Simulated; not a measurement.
# The cost of calculations on C7H15CuN2

C7H15CuN2 has 25 atoms, and is taken here as neutral and with spin multiplicity 3, which need not be its ground state. A run at the PBE0-D4/def2-TZVP level (414 basis functions) needed 5.5 s, on one NVIDIA H100 GPU and 2 threads of an AMD EPYC 7R13 (Zen 3). Every run below took under ten seconds.

Neighbour distances include: Cu–N 2.01 Å, Cu–C 1.99 to 2.42 Å, C–N 1.34 to 1.44 Å, C–C 1.41 to 1.51 Å. Single points, run with an electronic-structure code. Settings: def2-TZVP (414 functions); unrestricted; no search from other starts; density fitting. Hardware for each run: one NVIDIA H100 GPU and 2 threads of an AMD EPYC 7R13 (Zen 3).

| Method | Energy (hartree) | Wall time | Notes |
| --- | --- | --- | --- |
| PBE-D4 | −2025.11440 | 5.0 s | started from an earlier run |
| r²SCAN-D4 | −2025.60859 | 7.5 s | started from an earlier run |
| PBE0-D4 | −2025.13154 | 5.5 s |  |

No ratio to PBE-D4 is drawn for r²SCAN-D4 or PBE0-D4, because of different settings or a start from an earlier run.

The PBE0-D4 run was launched with `dft run in.yaml --threads 2 --pin off --events-out ev --progress --plain --max-ram 22528MiB --backend cuda --devices 0, --max-vram 18GiB`.

Each time is the wall time of a single run on a host shared with other jobs, which makes it rough. Other jobs may have used the GPU too. The times of the program are those of a development build of December 2026. The results hold for the settings shown, and need not be converged.
